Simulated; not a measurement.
# The cost of calculations on CoGa12O18

The system is a supercell of composition CoGa12O18. A run at the r²SCAN level (31 atoms, 1×1×1 shifted k mesh) finished in 8.0 s, on 8 threads of an Intel Xeon 6975P-C (Granite Rapids).

Cell: 31 atoms, edges of 9.250, 5.877 and 6.416 Å, angles of 103.3°, 103.9° and 90°, 10.61 Å³ per atom. Single points with forces, run with an electronic-structure code. Settings: a 1×1×1 shifted k mesh; spin-polarised; total moment held. Each run used 8 threads of an Intel Xeon 6975P-C (Granite Rapids).

| Method | Basis | Gap (eV) | Largest force (eV/Å) | Net moment (μB) | Wall time |
| --- | --- | --- | --- | --- | --- |
| LDA | PAW (an earlier set), 420 eV | 0.13 | 0.515 | 1.00 | 3.5 s |
| PBE | PAW (an earlier set), 550 eV | 0.58 | 0.016 | 1.00 | 5.2 s |
| r²SCAN | PAW (an earlier set), 500 eV | 1.33 | – | 1.00 | 8.0 s |

No ratio to PBE is drawn for r²SCAN, since the runs differ in settings.

The r²SCAN run was launched with `dft run input.yaml --threads 8 --pin off --max-ram 19783MiB --backend cpu --events-out ev --progress --plain --runs-dir out`.

Each time is the wall time of a single run on a host shared with other jobs, which makes it rough. The program was a development build of December 2026, and later builds may differ in speed. With spin, its times can include a search for a lower state. Gaps lie between the cell's highest filled and lowest empty level on the k mesh. The 1×1×1 mesh is coarse, and a denser one would cost more. Some runs may not have reached the lowest state. The results hold for the settings shown, and need not be converged.
